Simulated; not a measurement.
# The cost of calculations on HfAl6

HfAl6 has 7 atoms, and is taken here as neutral and with spin multiplicity 1. A run at the CCSD(T)/def2-TZVP level (262 basis functions) finished in 3.3 min, on 4 threads of an Arm Neoverse V1, building on an earlier run.

Neighbour distances: Hf–Al 2.76 to 2.86 Å, Al–Al 2.50 to 2.75 Å. Single points, run with an electronic-structure code. Settings: def2-TZVP (262 functions); no search from other starts; core potential; started from an earlier run. Hardware for each run: 4 threads of an Arm Neoverse V1.

| Method | Energy (hartree) | Correlation energy (hartree) | HOMO–LUMO gap (eV) | Dipole (D) | Wall time | Notes |
| --- | --- | --- | --- | --- | --- | --- |
| PBE-D4 | −1501.87428 | – | 0.72 | – | 6.0 s |  |
| r²SCAN-D4 | −1502.48166 | – | 0.85 | 2.87 | 17 s | also forces |
| BHLYP-D4 | −1502.45206 | – | 3.10 | – | 15 s |  |
| HSE06-D4 | −1501.90407 | – | 1.21 | – | 10 s |  |
| PBE0-D4 | −1501.93753 | – | 1.91 | – | 14 s |  |
| RPA@PBE | −1500.02378 | −1.26893 | – | – | 14 s | 30 frozen orbitals |
| CCSD(T) | −1499.73367 | −0.89594 | – | – | 3.3 min | 30 frozen orbitals |

No ratio to PBE-D4 is drawn for the higher levels, because of different settings or a start from an earlier run.

The CCSD(T) run was launched with `dft run in.yaml --threads 4 --pin off --events-out ev --progress --plain --max-ram 8704MiB`.

Times are wall-clock times, each measured once on a shared host, where other jobs can slow it. The program was a development build of December 2026, and later builds may differ in speed. Results belong to these settings; their convergence is not shown here.
